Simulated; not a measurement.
# Timings for AlSiH5OCl2: PBE and PBE0

AlSiH5OCl2 has 10 atoms, and is taken here as neutral and with spin multiplicity 1. A geometry optimisation at the PBE0-D4/def2-SVP level (111 basis functions) finished in 2.6 min, on 2 threads of an Arm Neoverse V1. Every run below took under five minutes.

Neighbour distances at the start include: Al–Cl 2.09 Å, Si–O 1.68 Å, Si–H 1.49 Å, Al–H 1.57 Å. No bond of normal length joins AlHCl2 and SiH4O, which come within 1.87 Å. Geometry optimisation, run with an electronic-structure code. Settings: def2-SVP (111 functions). PBE0-D4 took 2.6 min on 2 threads of an Arm Neoverse V1. Result: energy −1529.62073 hartree, dipole 5.14 D.

Neighbour distances at the start include: Al–Cl 2.11 to 2.20 Å, Si–O 1.70 Å, Si–H 1.50 to 1.51 Å, Al–H 1.58 Å. No bond of normal length joins AlHCl2 and SiH4O, which come within 2.57 Å. Geometry optimisation, computed with an electronic-structure code. Settings: def2-SVP (111 functions). PBE took 91 s on 2 threads of an Arm Neoverse V1. Result: energy −1529.46966 hartree, dipole 4.89 D.

The PBE0-D4 run was launched with `dft run input.yaml --threads 2 --pin off --max-ram 3072MiB --backend cpu --events-out ev --progress --plain --runs-dir out`.

Times are wall-clock times, each measured once on a host shared with other jobs, which makes it rough. The program was a development build of December 2026, and later builds may differ in speed. Unless noted, its times include a search for a lower state from other starts. The results hold for the settings shown, and need not be converged.
